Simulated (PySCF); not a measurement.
# C5H5F2O3: results and run times by method

C5H5F2O3 (SMILES C=CC(F)(F)COC(=O)[O-]) has 15 atoms, and is taken here with a charge of −1 and with spin multiplicity 1. A TDDFT calculation at the PBE0/def2-SVPD level (255 basis functions) needed 61 s in PySCF, on 1 thread of an Arm Neoverse V1. Every run below took under five minutes.

Neighbour distances: C–F 1.38 Å, C–O 1.21 to 1.52 Å, C–C 1.32 to 1.54 Å, C–H 1.08 to 1.10 Å. TDDFT calculation with polarisability and fields on a grid, computed with PySCF 2.14.0 (with in-house routines). Settings: def2-SVPD (255 functions); density fitting. PBE0 (6 singlets and 2 triplets) took 61 s on 1 thread of an Arm Neoverse V1. Result: lowest singlet excitation 4.55 eV, HOMO–LUMO gap 5.48 eV.

Another geometry was used too. Neighbour distances: C–F 1.37 Å, C–O 1.22 to 1.48 Å, C–C 1.33 to 1.52 Å, C–H 1.09 to 1.11 Å. TDDFT calculation with polarisability, computed with PySCF 2.14.0 (with in-house routines). Settings: def2-SVPD (255 functions); density fitting; continuum solvent, chloroform. CAM-B3LYP (6 singlets) took 67 s on 1 thread of an Arm Neoverse V1. Result: lowest singlet excitation 6.76 eV, HOMO–LUMO gap 9.19 eV.

Each time is the wall time of a single run on a shared host, where other jobs can slow it. Results belong to these settings; their convergence is not shown here.
